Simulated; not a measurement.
# Timings for SnSiH2O2: HF and r²SCAN

SnSiH2O2 (SMILES O[Si]1=[SnH][O]1) has 6 atoms, and is taken here as neutral and with spin multiplicity 1. A run at the r²SCAN-D4/def2-SVP level (82 basis functions) finished in 1.4 s, on 2 threads of an Intel Xeon Platinum 8259CL (Cascade Lake).

Neighbour distances include: Sn–Si 2.82 Å, Sn–O 2.20 Å, Si–O 1.61 to 1.62 Å, Sn–H 1.99 Å. Single points, computed with an electronic-structure code. Each one ran with 2 threads of an Intel Xeon Platinum 8259CL (Cascade Lake).
- r²SCAN-D4 (def2-SVP, 82 functions; no search from other starts; core potential): 1.4 s; energy −655.23847 hartree, HOMO–LUMO gap 1.66 eV
- HF (STO-3G, 48 functions): 0.73 s; energy −6397.65668 hartree

No ratio is drawn from the two times, since the runs differ in settings.

The r²SCAN-D4/def2-SVP run was launched with `dft run input.yaml --threads 2 --pin off --max-ram 4350MiB --events-out events.jsonl --progress --plain --runs-dir runs`.

Times are wall-clock times, each measured once on a shared host, where other jobs can slow it. The program was a development build of December 2026, and later builds may differ in speed. Unless noted, its times include a search for a lower state from other starts. Results belong to these settings; their convergence is not shown here.
